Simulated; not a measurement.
# How long does CCSD(T) take for CH5SSi?

CH5SSi (SMILES C=[SiH][SH2+]) has 8 atoms, and is taken here with a charge of +1 and with spin multiplicity 1. A run at the CCSD(T)/def2-TZVPP level (185 basis functions) finished in 29 s, on 2 threads of an Arm Neoverse V1. Every run below took under a minute.

Neighbour distances include: Si–S 2.24 Å, Si–C 1.69 Å, S–H 1.35 Å, Si–H 1.47 Å. Single points, computed with an electronic-structure code. Settings: def2-TZVPP (185 functions). Each run used 2 threads of an Arm Neoverse V1.
- PBE-D4: 2.0 s; energy −728.12750 hartree
- r²SCAN-D4: 4.2 s; energy −728.42027 hartree
- B3LYP-D4: 2.3 s; energy −728.55069 hartree
- PBE0-D4: 2.6 s; energy −728.18947 hartree, HOMO–LUMO gap 5.13 eV
- ωB97M-V: 8.5 s; energy −728.42306 hartree
- CCSD(T) (11 frozen orbitals): 29 s; energy −727.48897 hartree, correlation energy −0.53180 hartree

With matching settings and hardware, r²SCAN-D4 took about 2.1 times as long as PBE-D4, ωB97M-V about 4.2 times and CCSD(T) about 14 times.

The CCSD(T) run was launched with `dft run in.yaml --threads 2 --pin off --events-out ev --progress --plain --max-ram 4352MiB`.

Each time is the wall time of a single run on a host shared with other jobs, which makes it rough. The program was a development build of December 2026, and later builds may differ in speed. Unless noted, its times include a search for a lower state from other starts. Results belong to these settings; their convergence is not shown here.
